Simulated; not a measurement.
# What PBE and CCSD(T) cost for C2H8B2O

C2H8B2O (SMILES BCC(B)O) has 13 atoms, and is taken here as neutral and with spin multiplicity 1. A run at the CCSD(T)/def2-TZVPP level (267 basis functions) finished in 2.0 min, on 4 threads of an Arm Neoverse V2. Every run below took under five minutes.

Neighbour distances include: C–O 1.41 Å, C–C 1.56 Å, B–C 1.55 Å, O–H 0.96 Å. Single points, computed with an electronic-structure code. Hardware for each run: 4 threads of an Arm Neoverse V2.

| Method | Basis | Energy (hartree) | Correlation energy (hartree) | HOMO–LUMO gap (eV) | Dipole (D) | Wall time | Notes |
| --- | --- | --- | --- | --- | --- | --- | --- |
| PBE-D4 | def2-TZVPP (267 functions) | −205.68236 | – | 3.56 | 1.81 | 2.1 s | also forces |
| r²SCAN-D4 | def2-TZVPP (267 functions) | −205.83838 | – | 4.32 | 1.84 | 3.7 s | also forces |
| B3LYP-D4 | def2-TZVPP (267 functions) | −205.99677 | – | 5.74 | 1.85 | 3.6 s | also forces |
| PBE0-D4 | def2-TZVPP (267 functions) | −205.71411 | – | 6.23 | – | 2.1 s |  |
| ωB97X-V | def2-TZVPP (267 functions) | −205.90796 | – | 10.93 | – | 6.0 s |  |
| B2PLYP | def2-TZVPP (267 functions) | −205.78216 | – | – | – | 4.2 s | 5 frozen orbitals |
| MP2 | def2-QZVPP (525 functions) | −205.50016 | −0.84194 | – | – | 19 s | 5 frozen orbitals |
| CCSD(T) | def2-TZVPP (267 functions) | −205.51806 | −0.86966 | – | – | 2.0 min | 5 frozen orbitals |

At the same numerical settings on the same kind of machine, r²SCAN-D4/def2-TZVPP took about 1.7 times as long as PBE-D4/def2-TZVPP, and B3LYP-D4/def2-TZVPP about 1.7 times. No ratio to PBE-D4/def2-TZVPP is drawn for the other higher levels, since the runs differ in settings.

The CCSD(T)/def2-TZVPP run was launched with `dft run in.yaml --threads 4 --pin off --events-out ev --progress --plain --max-ram 10444MiB`.

Times are wall-clock times, each measured once on a host shared with other jobs, which makes it rough. The program was a development build of December 2026, and later builds may differ in speed. Unless noted, its times include a search for a lower state from other starts. The results hold for the settings shown, and need not be converged.
